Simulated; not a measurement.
# MoN at 10 levels of theory: results, times and hardware

MoN has 2 atoms, and is taken here as neutral and with spin multiplicity 8, which need not be its ground state. A run at the CCSD(T)/def2-QZVPP level (138 basis functions) took 38 s, on one NVIDIA H100 GPU and 2 threads of an AMD EPYC 7R13 (Zen 3).

Neighbour distances: Mo–N 1.83 Å. Single points, computed with an electronic-structure code. Settings: unrestricted; core potential.

| Method | Basis | Energy (hartree) | Correlation energy (hartree) | Wall time | Hardware | Notes |
| --- | --- | --- | --- | --- | --- | --- |
| PBE | def2-SVP (45 functions) | −122.58513 | – | 3.1 s | 1 thread, Arm Neoverse V1 |  |
| r²SCAN | def2-SVP (45 functions) | −122.64788 | – | 8.5 s | 1 thread, Arm Neoverse V1 |  |
| HF | def2-SVP (45 functions) | −121.80452 | – | 1.1 s | 1 thread, Arm Neoverse V1 |  |
| B3LYP | def2-SVP (45 functions) | −122.64600 | – | 2.8 s | 1 thread, Arm Neoverse V1 |  |
| PBE0 | def2-SVP (45 functions) | −122.56353 | – | 2.8 s | 1 thread, Arm Neoverse V1 |  |
| ωB97M-V | def2-SVP (45 functions) | −122.51632 | – | 13 s | 1 thread, Arm Neoverse V1 |  |
| PBE-QIDH | def2-SVP (45 functions) | −122.36002 | – | 6.0 s | 1 thread, Arm Neoverse V1 | 5 frozen orbitals |
| RPA@PBE | def2-SVP (45 functions) | −122.11354 | −0.33162 | 7.0 s | 1 thread, Arm Neoverse V1 | 5 frozen orbitals |
| CCSD(T) | def2-SVP (45 functions) | −122.00170 | −0.19718 | 12 s | 1 thread, Arm Neoverse V1 | 5 frozen orbitals |
| CCSD(T) | def2-QZVPP (138 functions) | −122.17777 | −0.27550 | 38 s | 1 × NVIDIA H100 + 2 threads, AMD EPYC 7R13 (Zen 3) | 5 frozen orbitals |
| CCSDT(Q) | def2-SVP (45 functions) | −122.00443 | −0.19991 | 40 s | 1 thread, Arm Neoverse V1 | 5 frozen orbitals |

No ratio to PBE/def2-SVP is drawn for the higher levels, because of different hardware or settings or searches for a lower state. CCSDT(Q)/def2-SVP lies 2.73 millihartree below CCSD(T)/def2-SVP.

The CCSD(T)/def2-QZVPP run was launched with `dft run in.yaml --threads 2 --pin off --events-out ev --progress --plain --max-ram 24576MiB --backend cuda --devices 0, --max-vram 18GiB`.

Times are wall-clock times, each measured once on a host shared with other jobs, which makes it rough. Other jobs may have used the GPU too. The program was a development build of December 2026, and later builds may differ in speed. Unless noted, its times include a search for a lower state from other starts. The results hold for the settings shown, and need not be converged.
